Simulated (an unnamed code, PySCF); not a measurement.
# The cost of calculations on C4H7O2P

C4H7O2P (SMILES CC#CP(C)(=O)O) has 14 atoms, and is taken here as neutral and with spin multiplicity 1. A run at the CCSD(T)/def2-SVP level (137 basis functions) finished in 17 s in the unnamed code, on 4 threads of an Arm Neoverse V2.

Neighbour distances include: P–O 1.49 to 1.64 Å, C–P 1.77 to 1.81 Å, C–C 1.22 to 1.45 Å, O–H 0.97 Å. Single points, run with the unnamed code. Each one ran with 4 threads of an Arm Neoverse V2.

| Method | Basis | Energy (hartree) | Correlation energy (hartree) | Wall time | Notes |
| --- | --- | --- | --- | --- | --- |
| MP2 | def2-TZVPP (326 functions) | −647.45421 | −1.27805 | 5.4 s | 11 frozen orbitals |
| CCSD(T) | def2-SVP (137 functions) | −646.76992 | −1.10581 | 17 s | 11 frozen orbitals |

No ratio is drawn from the two times, since the runs differ in settings.

Another geometry was used too. Neighbour distances include: P–O 1.45 to 1.56 Å, C–P 1.81 to 1.89 Å, C–C 1.20 to 1.40 Å, O–H 0.97 Å. TDDFT calculation with polarisability, computed with PySCF 2.14.0 (with in-house routines). Settings: def2-SVPD (206 functions); density fitting; ωB97X-D (5 singlets and 2 triplets). Result: lowest singlet excitation 6.06 eV, HOMO–LUMO gap 11.46 eV.

Another geometry was used too. Neighbour distances include: P–O 1.47 to 1.61 Å, C–P 1.77 to 1.82 Å, C–C 1.20 to 1.44 Å, O–H 0.96 Å. Single point, computed with the unnamed code. Settings: def2-SVP (137 functions); no search from other starts. r²SCAN-D4 took 1.4 s on 4 threads of an Arm Neoverse V2. Result: energy −647.89774 hartree.

The CCSD(T)/def2-SVP run was launched with `dft run input.yaml --threads 4 --pin off --max-ram 7830MiB --events-out events.jsonl --progress --plain --runs-dir runs`.

Times are wall-clock times, each measured once on a shared host, where other jobs can slow it. The unnamed code was a development build of December 2026, and later builds may differ in speed. Unless noted, its times include a search for a lower state from other starts. Results belong to these settings; their convergence is not shown here.
